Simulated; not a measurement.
# MgSO: results and run times by method

MgSO has 3 atoms, and is taken here as neutral and with spin multiplicity 1. A run at the r²SCAN-D4/def2-SVP level (50 basis functions) took 0.95 s, on 1 thread of an Intel Xeon 6975P-C (Granite Rapids).

Neighbour distances: Mg–S 2.26 Å, S–O 1.52 Å. Single points, computed with an electronic-structure code. Hardware for each run: 1 thread of an Intel Xeon 6975P-C (Granite Rapids).
- r²SCAN-D4 (def2-SVP, 50 functions; no search from other starts): 0.95 s; energy −673.06368 hartree
- HF (STO-3G, 23 functions): 0.16 s; energy −663.93239 hartree

No cost ratio is given, since the runs differ in settings.

The r²SCAN-D4/def2-SVP run was launched with `dft run input.yaml --threads 1 --pin off --max-ram 2610MiB --events-out events.jsonl --progress --plain --runs-dir runs`.

Each time is the wall time of a single run on a shared host, where other jobs can slow it. The times of the program are those of a development build of December 2026. Unless noted, its times include a search for a lower state from other starts. The results hold for the settings shown, and need not be converged.
